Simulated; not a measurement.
The cost of calculations on Pb3H8O7

Pb3H8O7 has 18 atoms, and is taken here as neutral and with spin multiplicity 3, which need not be its ground state. A run at the PBE0-D4/def2-SVP level (216 basis functions) finished in 58 s, on 4 threads of an Arm Neoverse N1.

Neighbour distances: Pb–Pb 3.53 Å, Pb–O 2.21 to 2.34 Å, O–H 0.97 to 1.08 Å. No bond of normal length joins Pb3H6O6 and H2O, which come within 1.42 Å. Single points, run with an electronic-structure code. Settings: def2-SVP (216 functions); unrestricted; no search from other starts; core potential. Each one ran with 4 threads of an Arm Neoverse N1.

Method   Energy (hartree)  Wall time  Notes
PBE-D4   −1109.26302       23 s       started from an earlier run
PBE0-D4  −1109.11099       58 s

No cost ratio is given, since the runs differ in settings.

The PBE0-D4 run was launched with:
    dft run in.yaml --threads 4 --pin off --events-out ev --progress --plain --max-ram 6963MiB

Each time is the wall time of a single run on a shared host, where other jobs can slow it. The program was a development build of December 2026, and later builds may differ in speed. Results belong to these settings; their convergence is not shown here.
